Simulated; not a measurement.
# Timings for CH7BSSi: wPBEh and ωB97X-V

CH7BSSi has 11 atoms, and is taken here with a charge of +1 and with spin multiplicity 2. A run at the ωB97X-V/def2-TZVPD level (226 basis functions) finished in 3.4 min, on 2 threads of an Arm Neoverse V2.

Neighbour distances include: Si–S 2.15 Å, B–Si 2.02 Å, B–C 1.55 Å, S–H 1.34 Å. Single points with forces, computed with an electronic-structure code. Settings: unrestricted. Each run used 2 threads of an Arm Neoverse V2.
- wPBEh (def2-TZVP, 178 functions): 43 s; energy −754.23978 hartree
- ωB97X-V (def2-TZVPD, 226 functions): 3.4 min; energy −754.42505 hartree

No cost ratio is given, since the runs differ in settings.

The ωB97X-V/def2-TZVPD run was launched with `dft run in.yaml --threads 2 --pin off --events-out ev --progress --plain --max-ram 4352MiB`.

Times are wall-clock times, each measured once on a host shared with other jobs, which makes it rough. The times of the program are those of a development build of December 2026. Unless noted, its times include a search for a lower state from other starts. Results belong to these settings; their convergence is not shown here.
